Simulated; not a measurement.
# Timings for BaFeO2: PBE and r²SCAN

The system is a crystal of composition BaFeO2. A run at the r²SCAN level (8 atoms, 6×6×8 k mesh) needed 7.3 min, on 1 thread of an Intel Xeon at 2.7 GHz. Every run below took under ten minutes.

Cell: 8 atoms, space group Cmcm, edges of 5.592, 5.592 and 4.570 Å, angles of 90°, 90° and 117.9°, 15.79 Å³ per atom. Single points with forces, stress and populations, computed with an electronic-structure code. Settings: a 6×6×8 k mesh; spin-polarised. Hardware for each run: 1 thread of an Intel Xeon at 2.7 GHz.

| Method | Basis | Gap (eV) | Pressure (GPa) | Net moment (μB) | Wall time | Notes |
| --- | --- | --- | --- | --- | --- | --- |
| PBE | PAW, 420 eV | none | 0.0 | 3.29 | 4.5 min | started from an earlier run; also bands on a path, DOS, Bader charges and fields on a grid |
| r²SCAN | PAW, 500 eV | 0.02 | −1.0 | 4.00 | 7.3 min |  |

No cost ratio is given, since the runs differ in settings.

The r²SCAN run was launched with `dft run input.yaml --threads 1 --pin off --max-ram 2560MiB --backend cpu --events-out ev --progress --plain --runs-dir out`.

Times are wall-clock times, each measured once on a host shared with other jobs, which makes it rough. The times of the program are those of a development build of December 2026. With spin, its times can include a search for a lower state. Gaps are read on the k mesh, which can miss the band edges. Some runs may not have reached the lowest state. Results belong to these settings; their convergence is not shown here.
